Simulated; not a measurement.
# CH4NOS at 2 levels of theory: results, times and hardware

CH4NOS (SMILES NC=O.[SH-]) has 8 atoms, and is taken here with a charge of −1 and with spin multiplicity 1. A run at the r²SCAN-D4/def2-SVPD level (122 basis functions) took 1.9 s, on 2 threads of an Arm Neoverse V1. Every run below took under ten seconds.

Neighbour distances include: C–O 1.22 Å, C–N 1.32 Å, S–H 1.33 Å, N–H 1.01 to 1.11 Å. No bond of normal length joins CH3NO and HS, which come within 1.82 Å. Single points, run with an electronic-structure code. Each run used 2 threads of an Arm Neoverse V1.
- r²SCAN-D4 (def2-SVPD, 122 functions; no search from other starts): 1.9 s; energy −568.40264 hartree
- HF (STO-3G, 28 functions): 0.10 s; energy −560.26068 hartree

No ratio is drawn from the two times, since the runs differ in settings.

The r²SCAN-D4/def2-SVPD run was launched with `dft run input.yaml --threads 2 --pin off --max-ram 4350MiB --events-out events.jsonl --progress --plain --runs-dir runs`.

Each time is the wall time of a single run on a shared host, where other jobs can slow it. The times of the program are those of a development build of December 2026. Unless noted, its times include a search for a lower state from other starts. Results belong to these settings; their convergence is not shown here.
